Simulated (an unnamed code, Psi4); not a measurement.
What PBE and MP2 cost for C2H4O

C2H4O (SMILES C[CH][O-]) has 7 atoms, and is taken here with a charge of −1 and with spin multiplicity 4, which need not be its ground state. A run at the MP2/def2-TZVP level (117 basis functions) took 28 s in Psi4, on 1 thread of an Intel Xeon Platinum 8259CL (Cascade Lake).

Neighbour distances: C–O 1.31 Å, C–C 1.52 Å, C–H 1.09 to 1.12 Å. Single points, run with Psi4 1.11. Settings: def2-TZVP (117 functions); unrestricted.

Method  Energy (hartree)  Correlation energy (hartree)  Wall time  Hardware                                             Notes
PBE     −153.48676        –                             1.9 min    1 thread, Intel Xeon Platinum 8259CL (Cascade Lake)  also forces
TPSS    −153.69233        –                             1.7 min    1 thread, Intel Xeon 6975P-C (Granite Rapids)        also forces
HF      −152.75216        –                             26 s       1 thread, Intel Xeon Platinum 8259CL (Cascade Lake)  also forces
MP2     −153.26870        −0.51654                      28 s       1 thread, Intel Xeon Platinum 8259CL (Cascade Lake)  3 frozen orbitals

No ratio to PBE is drawn for TPSS or MP2, since the runs differ in hardware or settings. The highest filled level lies above zero in at least one run, where the extra charge is then held only by the finite basis.

Another geometry was used too. Neighbour distances: C–O 1.30 Å, C–C 1.51 Å, C–H 1.11 to 1.13 Å. Single point, computed with the unnamed code. Settings: def2-TZVPD (150 functions); unrestricted; PBE0. Result: energy −153.54527 hartree.

The MP2/def2-TZVP run was launched with:
    python calc.py

Times are wall-clock times, each measured once on a shared host, where other jobs can slow it. The results hold for the settings shown, and need not be converged.
